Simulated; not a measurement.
How long does r²SCAN take for C2H3BeNaO?

C2H3BeNaO has 8 atoms, and is taken here as neutral and with spin multiplicity 1. A run at the r²SCAN-D4/def2-SVP level (81 basis functions) finished in 1.4 s, on 2 threads of an Arm Neoverse V1. Every run below took under ten seconds.

Neighbour distances include: Na–O 2.03 Å, Na–C 2.36 to 2.95 Å, Na–Be 2.46 Å, C–O 1.26 Å. Single points, computed with an electronic-structure code. Each one ran with 2 threads of an Arm Neoverse V1.

Method     Basis                    Energy (hartree)  Wall time  Notes
r²SCAN-D4  def2-SVP (81 functions)  −329.92063        1.4 s      no search from other starts
HF         STO-3G (32 functions)    −324.66250        0.14 s

No cost ratio is given, since the runs differ in settings.

The r²SCAN-D4/def2-SVP run was launched with:
    dft run input.yaml --threads 2 --pin off --max-ram 4350MiB --events-out events.jsonl --progress --plain --runs-dir runs

Each time is the wall time of a single run on a shared host, where other jobs can slow it. The program was a development build of December 2026, and later builds may differ in speed. Unless noted, its times include a search for a lower state from other starts. The results hold for the settings shown, and need not be converged.
